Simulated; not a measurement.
# Be4ZnTe: results and run times by method

The system is a crystal of composition Be4ZnTe. A run at the r²SCAN level (6 atoms, 10×10×4 k mesh) took 3.9 min, on 1 thread of an Intel Xeon 6975P-C (Granite Rapids). Every run below took under five minutes.

Cell: 6 atoms, space group Cm, edges of 3.742, 3.742 and 7.278 Å, angles of 93.3°, 93.3° and 59.4°, 14.59 Å³ per atom. Single points with forces, stress, bands on a path, DOS, Bader charges and populations, computed with an electronic-structure code. Settings: a 10×10×4 k mesh; no spin polarisation. Each one ran with 1 thread of an Intel Xeon 6975P-C (Granite Rapids).

| Method | Basis | Gap (eV) | Pressure (GPa) | Largest force (eV/Å) | Wall time |
| --- | --- | --- | --- | --- | --- |
| PBE | PAW, 420 eV | none | 0.0 | 0.006 | 2.6 min |
| r²SCAN | PAW, 500 eV | none | −0.4 | 0.125 | 3.9 min |

No cost ratio is given, since the runs differ in settings.

The r²SCAN run was launched with `dft run input.yaml --threads 1 --pin off --max-ram 2560MiB --backend cpu --events-out ev --progress --plain --runs-dir out`.

Each time is the wall time of a single run on a host shared with other jobs, which makes it rough. The times of the program are those of a development build of December 2026. Results belong to these settings; their convergence is not shown here.
